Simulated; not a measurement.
What r²SCAN and CCSD(T) cost for C6H5BO

C6H5BO (SMILES C#CB1C=CC(O)=C1) has 13 atoms, and is taken here as neutral and with spin multiplicity 1. A run at the CCSD(T)/def2-SVP level (137 basis functions) finished in 69 s, on 2 threads of an Intel Xeon at 2.5 GHz (Skylake/Cascade Lake).

Neighbour distances include: C–O 1.33 Å, C–C 1.22 to 1.50 Å, B–C 1.52 to 1.61 Å, O–H 0.97 Å. Single points, computed with an electronic-structure code. Each one ran with 2 threads of an Intel Xeon at 2.5 GHz (Skylake/Cascade Lake).

Method   Basis                       Energy (hartree)  Correlation energy (hartree)  Wall time  Notes
MP2      def2-TZVPP (318 functions)  −330.94483        −1.23997                      32 s       8 frozen orbitals
CCSD(T)  def2-SVP (137 functions)    −330.43757        −1.10692                      69 s       8 frozen orbitals

No ratio is drawn from the two times, since the runs differ in settings.

Another geometry was used too. Neighbour distances include: C–O 1.34 Å, C–C 1.21 to 1.49 Å, B–C 1.50 to 1.60 Å, O–H 0.97 Å. Single point, run with an electronic-structure code. Settings: def2-SVP (137 functions); no search from other starts. r²SCAN-D4 took 5.7 s on 2 threads of an Intel Xeon at 2.5 GHz (Skylake/Cascade Lake). Result: energy −331.18190 hartree, HOMO–LUMO gap 1.96 eV.

The CCSD(T)/def2-SVP run was launched with:
    dft run input.yaml --threads 2 --pin off --max-ram 5220MiB --events-out events.jsonl --progress --plain --runs-dir runs

Times are wall-clock times, each measured once on a host shared with other jobs, which makes it rough. The times of the program are those of a development build of December 2026. Unless noted, its times include a search for a lower state from other starts. The results hold for the settings shown, and need not be converged.
